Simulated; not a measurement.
# How long does r²SCAN take for C4H12N2?

C4H12N2 (SMILES CC(N)N(C)C) has 18 atoms, and is taken here as neutral and with spin multiplicity 1. A run at the r²SCAN-D4/def2-SVP level (144 basis functions) finished in 6.0 s, on 2 threads of an AMD EPYC (Zen 3). Every run below took under ten seconds.

Neighbour distances: C–N 1.45 to 1.47 Å, C–C 1.53 Å, N–H 1.01 Å, C–H 1.09 to 1.10 Å. Single points, run with an electronic-structure code. Each run used 2 threads of an AMD EPYC (Zen 3).

| Method | Basis | Energy (hartree) | Wall time | Notes |
| --- | --- | --- | --- | --- |
| r²SCAN-D4 | def2-SVP (144 functions) | −268.77306 | 6.0 s | no search from other starts |
| HF | STO-3G (42 functions) | −264.08094 | 0.78 s |  |

No cost ratio is given, since the runs differ in settings.

The r²SCAN-D4/def2-SVP run was launched with `dft run input.yaml --threads 2 --pin off --max-ram 4350MiB --events-out events.jsonl --progress --plain --runs-dir runs`.

Each time is the wall time of a single run on a shared host, where other jobs can slow it. The program was a development build of December 2026, and later builds may differ in speed. Unless noted, its times include a search for a lower state from other starts. The results hold for the settings shown, and need not be converged.
